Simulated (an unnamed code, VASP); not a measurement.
# LuAsF6 at 2 levels of theory: results, times and hardware

The system is a crystal of composition LuAsF6. A relaxation of cell and atoms at the r²SCAN+rVV10 level (8 atoms, 8×4×4 k mesh) finished in 3.6 min in the unnamed code, on 4 threads of an Arm Neoverse V1.

Starting cell: 8 atoms, space group Amm2, edges of 3.254, 6.339 and 6.339 Å, angles of 62.7°, 90° and 90°, 14.52 Å³ per atom. Relaxation of cell and atoms, run with the unnamed code. Settings: plane waves to 500 eV with PAW; an 8×4×4 k mesh; no spin polarisation. r²SCAN+rVV10 took 3.6 min on 4 threads of an Arm Neoverse V1. Result: relaxed volume 12.29 Å³/atom, gap 3.71 eV.

The cell is the same as at the start above. Single point with forces and stress, computed with VASP 6.6.1. Settings: plane waves to 600 eV with PAW (As, F, Lu); a 6×4×4 k mesh; no spin polarisation. PBEsol result: gap 3.43 eV, pressure 0.3 GPa, largest force 0.131 eV/Å.

A busy host probably lengthened the run of PBEsol.

The r²SCAN+rVV10 run was launched with `dft run input.yaml --threads 4 --pin off --max-ram 4608MiB --backend cpu --events-out ev --progress --plain --runs-dir out`.

Times are wall-clock times, each measured once on a host shared with other jobs, which makes it rough. The times of the unnamed code are those of a development build of December 2026. Gaps are read on the k mesh, which can miss the band edges. The results hold for the settings shown, and need not be converged.
